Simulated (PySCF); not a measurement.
# How long does B3LYP take for C3H4BrFSi?

C3H4BrFSi (SMILES F[SiH2]C1(Br)C=C1) has 10 atoms, and is taken here as neutral and with spin multiplicity 1. An NMR calculation at the B3LYP/pcSseg-1 level (153 basis functions) took 19 s in PySCF, on 1 thread of an Intel Xeon Platinum 8375C (Ice Lake). Every run below took under a minute.

Neighbour distances include: C–Br 2.02 Å, Si–F 1.63 Å, Si–C 1.87 Å, C–C 1.30 to 1.47 Å. NMR calculations, run with PySCF 2.14.0 (with in-house routines). Settings: pcSseg-1 (153 functions); density fitting. Each one ran with 1 thread of an Intel Xeon Platinum 8375C (Ice Lake).
- LDA: 23 s; mean C shielding 72.4 ppm, mean H shielding 24.28 ppm, HOMO–LUMO gap 4.38 eV
- PBE: 32 s; mean C shielding 77.5 ppm, mean H shielding 24.85 ppm, HOMO–LUMO gap 4.49 eV
- B3LYP: 19 s; mean C shielding 76.5 ppm, mean H shielding 25.13 ppm, HOMO–LUMO gap 6.32 eV
- CAM-B3LYP: 23 s; mean C shielding 79.6 ppm, mean H shielding 25.02 ppm, HOMO–LUMO gap 9.25 eV
- PBE0: 17 s; mean C shielding 82.3 ppm, mean H shielding 24.91 ppm, HOMO–LUMO gap 6.82 eV

With matching settings and hardware, PBE0 took about 0.53 times as long as PBE. A ratio under one can come from fewer iterations or a quieter host.

Each time is the wall time of a single run on a shared host, where other jobs can slow it. Results belong to these settings; their convergence is not shown here.
